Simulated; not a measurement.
# The cost of calculations on C8H12BN5

C8H12BN5 (SMILES C[N+](C)(C)C.N#C[B-](C#N)(C#N)C#N) has 26 atoms, and is taken here as neutral and with spin multiplicity 1. A run at the RPA@PBE/def2-SVP level (256 basis functions) took 11 s, on 4 threads of an AMD EPYC 7B13 (Zen 3), building on an earlier run. Every run below took under a minute.

Neighbour distances: C–N 1.17 to 1.51 Å, B–C 1.58 to 1.61 Å, C–H 1.10 to 1.11 Å. No bond of normal length joins C4H12N and C4BN4, which come within 2.34 Å. Single points, run with an electronic-structure code. Settings: no search from other starts. Hardware for each run: 4 threads of an AMD EPYC 7B13 (Zen 3).

| Method | Basis | Energy (hartree) | Correlation energy (hartree) | HOMO–LUMO gap (eV) | Dipole (D) | Wall time | Notes |
| --- | --- | --- | --- | --- | --- | --- | --- |
| PBE-D4 | def2-SVP (256 functions) | −609.45154 | – | 5.70 | – | 3.7 s | started from an earlier run |
| r²SCAN-D4 | def2-TZVP (506 functions) | −610.53014 | – | 6.27 | 16.44 | 18 s | started from an earlier run; also forces |
| HF | 6-31G* (220 functions) | −606.86012 | – | – | 16.71 | 5.5 s | also forces |
| B3LYP-D4 | 6-31G (150 functions) | −610.51834 | – | 7.80 | – | 3.6 s |  |
| PBE0-D4 | def2-SVP (256 functions) | −609.48647 | – | 8.12 | – | 7.0 s | started from an earlier run |
| ωB97M-V | def2-SVPD (376 functions) | −610.00789 | – | – | 16.38 | 45 s | also forces |
| MP2 | def2-SVP (256 functions) | −608.36711 | −1.97529 | – | – | 7.5 s | 14 frozen orbitals; started from an earlier run |
| RPA@PBE | def2-SVP (256 functions) | −609.35425 | −3.06937 | – | – | 11 s | 14 frozen orbitals; started from an earlier run |

No ratio to PBE-D4/def2-SVP is drawn for the higher levels, because of different settings or a start from an earlier run.

The RPA@PBE/def2-SVP run was launched with `dft run in.yaml --threads 4 --pin off --events-out ev --progress --plain --max-ram 6963MiB`.

Each time is the wall time of a single run on a shared host, where other jobs can slow it. The times of the program are those of a development build of December 2026. Results belong to these settings; their convergence is not shown here.
